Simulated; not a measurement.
# Timings for Mo2Cl6: PBE, PBE0 and more

Mo2Cl6 has 8 atoms, and is taken here as neutral and with spin multiplicity 3, which need not be its ground state. A run at the PBE0-D4/def2-TZVP level (302 basis functions) took 91 s, on 4 threads of an Arm Neoverse V2. Every run below took under five minutes.

Neighbour distances: Mo–Mo 2.23 Å, Mo–Cl 2.25 Å. Single points, run with an electronic-structure code. Settings: def2-TZVP (302 functions); unrestricted; no search from other starts; core potential. Hardware for each run: 4 threads of an Arm Neoverse V2.

| Method | Energy (hartree) | Wall time | Notes |
| --- | --- | --- | --- |
| PBE-D4 | −2896.98951 | 62 s | started from an earlier run |
| r²SCAN-D4 | −2897.92249 | 2.3 min | started from an earlier run |
| PBE0-D4 | −2897.07350 | 91 s |  |

No ratio to PBE-D4 is drawn for r²SCAN-D4 or PBE0-D4, because of different settings or a start from an earlier run.

The PBE0-D4 run was launched with `dft run in.yaml --threads 4 --pin off --events-out ev --progress --plain --max-ram 4787MiB`.

Each time is the wall time of a single run on a host shared with other jobs, which makes it rough. The program was a development build of December 2026, and later builds may differ in speed. The results hold for the settings shown, and need not be converged.
